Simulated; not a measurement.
# Timings for C2H9NSi: PBE, PBE0 and more

C2H9NSi has 13 atoms, and is taken here with a charge of −1 and with spin multiplicity 2. A run at the PBE0-D4/def2-TZVPD level (235 basis functions) needed 15 s, on 4 threads of an Intel Xeon at 2.6 GHz, building on an earlier run. Every run below took under a minute.

Neighbour distances include: Si–N 1.73 Å, Si–C 1.87 Å, C–N 1.44 Å, Si–H 1.50 to 1.51 Å. Single points, run with an electronic-structure code. Settings: def2-TZVPD (235 functions); unrestricted; no search from other starts; started from an earlier run. Each one ran with 4 threads of an Intel Xeon at 2.6 GHz.
- PBE-D4: 9.0 s; energy −425.58196 hartree
- r²SCAN-D4: 17 s; energy −425.79796 hartree
- PBE0-D4: 15 s; energy −425.62579 hartree

No ratio to PBE-D4 is drawn for r²SCAN-D4 or PBE0-D4, because of a start from an earlier run. The highest filled level lies above zero in at least one run, where the extra charge is then held only by the finite basis.

The PBE0-D4 run was launched with `dft run in.yaml --threads 4 --pin off --events-out ev --progress --plain --max-ram 3916MiB`.

Times are wall-clock times, each measured once on a shared host, where other jobs can slow it. The program was a development build of December 2026, and later builds may differ in speed. The results hold for the settings shown, and need not be converged.
